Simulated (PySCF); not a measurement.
# What CAM-B3LYP and PBE0 cost for C3H6BCl2N

C3H6BCl2N (SMILES CC#[N+][BH-](Cl)CCl) has 13 atoms, and is taken here as neutral and with spin multiplicity 1. An NMR calculation at the PBE0/6-311+G(2d,p) level (241 basis functions) finished in 29 s in PySCF, on 1 thread of an Arm Neoverse V1. Every run below took under a minute.

Neighbour distances include: C–Cl 1.79 Å, B–Cl 1.86 Å, C–N 1.15 Å, C–C 1.42 Å. NMR calculations, run with PySCF 2.14.0 (with in-house routines). Settings: density fitting. Each one ran with 1 thread of an Arm Neoverse V1.

| Method | Basis | Mean C shielding (ppm) | Mean H shielding (ppm) | HOMO–LUMO gap (eV) | Wall time |
| --- | --- | --- | --- | --- | --- |
| CAM-B3LYP | 3-21G (83 functions) | 160.3 | 30.51 | 8.51 | 7.9 s |
| PBE0 | 6-311+G(2d,p) (241 functions) | 134.6 | 29.17 | 6.02 | 29 s |

No ratio is drawn from the two times, since the runs differ in settings.

Each time is the wall time of a single run on a host shared with other jobs, which makes it rough. Results belong to these settings; their convergence is not shown here.
